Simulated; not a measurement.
What PBE and r²SCAN cost for La4Sb3

The system is a crystal of composition La4Sb3. A relaxation of cell and atoms at the r²SCAN level (14 atoms, 5×5×5 k mesh) finished in 66 s, on 4 threads of an AMD EPYC 9R45 (Zen 5).

Starting cell: 14 atoms, space group I-43d, edges of 8.356 Å, angles of 109.5°, 32.08 Å³ per atom. Relaxations of cell and atoms, computed with an electronic-structure code. Settings: no spin polarisation.

Method  Basis                         k mesh  Relaxed volume (Å³/atom)  Gap (eV)  Wall time  Hardware
PBE     PAW, 420 eV                   6×6×6   32.72                     none      9.7 min    1 thread, Arm Neoverse V1
r²SCAN  PAW (an earlier set), 500 eV  5×5×5   32.91                     none      66 s       4 threads, AMD EPYC 9R45 (Zen 5)

No cost ratio is given, since the runs differ in hardware and settings.

The r²SCAN run was launched with:
    dft run input.yaml --threads 4 --pin off --max-ram 10240MiB --backend cpu --events-out ev --progress --plain --runs-dir out

Times are wall-clock times, each measured once on a shared host, where other jobs can slow it. The program was a development build of December 2026, and later builds may differ in speed. The results hold for the settings shown, and need not be converged.
